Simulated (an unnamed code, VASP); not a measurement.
# How long does r²SCAN take for LaAl2Si2?

The system is a crystal of composition LaAl2Si2. A run at the r²SCAN level (5 atoms, 9×9×5 k mesh) took 13 min in VASP, with 1 MPI rank on an Intel Xeon.

Starting cell: 5 atoms, space group P-3m1, edges of 4.235, 4.235 and 7.074 Å, angles of 90°, 90° and 120°, 21.97 Å³ per atom. Relaxations of cell and atoms, computed with the unnamed code. Further output: fields on a grid. Settings: plane waves to 420 eV with PAW; a 9×9×6 k mesh; no spin polarisation. Each one ran with 8 threads of an Arm Neoverse V2.

| Method | Relaxed volume (Å³/atom) | Gap (eV) |
| --- | --- | --- |
| PBE | 21.85 | none |
| PBEsol | 21.26 | none |

Another cell: 5 atoms, space group P-3m1, edges of 4.186, 4.186 and 6.832 Å, angles of 90°, 90° and 60°, 20.74 Å³ per atom. Single point with forces and stress, computed with VASP 6.6.1. Settings: plane waves to 550 eV with PAW (Al, La, Si); a 9×9×5 k mesh; no spin polarisation. r²SCAN took 13 min with 1 MPI rank on an Intel Xeon. Result: no gap, pressure 4.1 GPa, largest force 0.139 eV/Å.

The time of r²SCAN includes a first step with PBE, which took 2.4 min.

Each step of the r²SCAN run was launched with `mpirun -np 1 vasp_std > vasp.out`.

Each time is the wall time of a single run on a shared host, where other jobs can slow it. The unnamed code was a development build of December 2026. Results belong to these settings; their convergence is not shown here.
